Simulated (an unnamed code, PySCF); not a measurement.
# The cost of calculations on C2H9GeNSi2

C2H9GeNSi2 (SMILES N#CC[SiH]([SiH3])[GeH3]) has 15 atoms, and is taken here as neutral and with spin multiplicity 1.

Neighbour distances include: Ge–Si 2.35 Å, Si–Si 2.33 Å, Si–C 1.94 Å, C–N 1.15 Å. Single points, run with the unnamed code. Hardware for each run: 4 threads of an Arm Neoverse V1.
- r²SCAN-D4 (def2-SVP, 155 functions; no search from other starts): 2.6 s; energy −2791.66065 hartree
- HF (STO-3G, 60 functions): 0.33 s; energy −2756.79562 hartree

No cost ratio is given, since the runs differ in settings.

Another geometry was used too. Neighbour distances include: Ge–Si 2.36 Å, Si–Si 2.33 Å, Si–C 1.93 Å, C–N 1.15 Å. NMR calculation with field gradients, run with PySCF 2.14.0 (with in-house routines). Settings: pcSseg-1 (185 functions); density fitting; PBE0. Result: mean C shielding 126.0 ppm, mean H shielding 28.56 ppm, HOMO–LUMO gap 7.71 eV.

The r²SCAN-D4/def2-SVP run was launched with `dft run input.yaml --threads 4 --pin off --max-ram 7830MiB --events-out events.jsonl --progress --plain --runs-dir runs`.

Each time is the wall time of a single run on a host shared with other jobs, which makes it rough. The times of the unnamed code are those of a development build of December 2026. Unless noted, its times include a search for a lower state from other starts. Results belong to these settings; their convergence is not shown here.
